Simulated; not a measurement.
The cost of calculations on InSi3H7

InSi3H7 has 11 atoms, and is taken here as neutral and with spin multiplicity 1. A run at the r²SCAN-D4/def2-SVP level (115 basis functions) finished in 1.6 s, on 2 threads of an Intel Xeon 6975P-C (Granite Rapids).

Neighbour distances: In–Si 2.98 Å, Si–Si 2.32 to 2.33 Å, In–H 2.11 Å, Si–H 1.47 to 1.52 Å. Single points, computed with an electronic-structure code. Each run used 2 threads of an Intel Xeon 6975P-C (Granite Rapids).

Method     Basis                     Energy (hartree)  HOMO–LUMO gap (eV)  Wall time  Notes
r²SCAN-D4  def2-SVP (115 functions)  −1062.42133       1.24                1.6 s      no search from other starts; core potential
HF         STO-3G (61 functions)     −6543.55608       –                   0.46 s

No cost ratio is given, since the runs differ in settings.

The r²SCAN-D4/def2-SVP run was launched with:
    dft run input.yaml --threads 2 --pin off --max-ram 4350MiB --events-out events.jsonl --progress --plain --runs-dir runs

Each time is the wall time of a single run on a host shared with other jobs, which makes it rough. The program was a development build of December 2026, and later builds may differ in speed. Unless noted, its times include a search for a lower state from other starts. The results hold for the settings shown, and need not be converged.
